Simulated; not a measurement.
# C2F2N2O2Si: results and run times by method

C2F2N2O2Si has 9 atoms, and is taken here with a charge of −1 and with spin multiplicity 2. A run at the B2GP-PLYP/cc-pVDZ level (130 basis functions) finished in 11 s, on 4 threads of an AMD EPYC 7R43 (Zen 3). Every run below took under five minutes.

Neighbour distances: Si–F 1.57 Å, Si–N 1.67 Å, C–O 1.16 Å, C–N 1.20 Å. Single points, run with an electronic-structure code. Settings: unrestricted. Each one ran with 4 threads of an AMD EPYC 7R43 (Zen 3).
- ωB97 (cc-pVTZ-DK, 274 functions; no search from other starts; also forces): 82 s; energy −826.60652 hartree
- B2GP-PLYP (cc-pVDZ, 130 functions; 13 frozen orbitals): 11 s; energy −824.76879 hartree

No ratio is drawn from the two times, since the runs differ in settings.

The B2GP-PLYP/cc-pVDZ run was launched with `dft run in.yaml --threads 4 --pin off --events-out ev --progress --plain --max-ram 11315MiB`.

Each time is the wall time of a single run on a shared host, where other jobs can slow it. The program was a development build of December 2026, and later builds may differ in speed. Unless noted, its times include a search for a lower state from other starts. Results belong to these settings; their convergence is not shown here.
